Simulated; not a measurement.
# C6H17GaS at 3 levels of theory: results, times and hardware

C6H17GaS has 25 atoms, and is taken here with a charge of −1 and with spin multiplicity 2. A run at the PBE0-D4/def2-TZVP level (373 basis functions) took 2.1 min, on 4 threads of an Intel Xeon at 2.6 GHz. Every run below took under five minutes.

Neighbour distances include: Ga–S 2.71 Å, Ga–C 2.01 to 2.02 Å, C–C 1.53 Å, S–H 1.36 Å. Single points, computed with an electronic-structure code. Settings: def2-TZVP (373 functions); unrestricted; no search from other starts. Hardware for each run: 4 threads of an Intel Xeon at 2.6 GHz.
- BLYP-D4 (started from an earlier run): 14 s; energy −2561.92907 hartree
- PBE-D4 (started from an earlier run): 25 s; energy −2561.18521 hartree
- PBE0-D4: 2.1 min; energy −2561.29537 hartree

No ratio to PBE-D4 is drawn for PBE0-D4, since the runs differ in settings. The highest filled level lies above zero in at least one run, where the extra charge is then held only by the finite basis.

The PBE0-D4 run was launched with `dft run in.yaml --threads 4 --pin off --events-out ev --progress --plain --max-ram 6963MiB`.

Each time is the wall time of a single run on a host shared with other jobs, which makes it rough. The program was a development build of December 2026, and later builds may differ in speed. The results hold for the settings shown, and need not be converged.
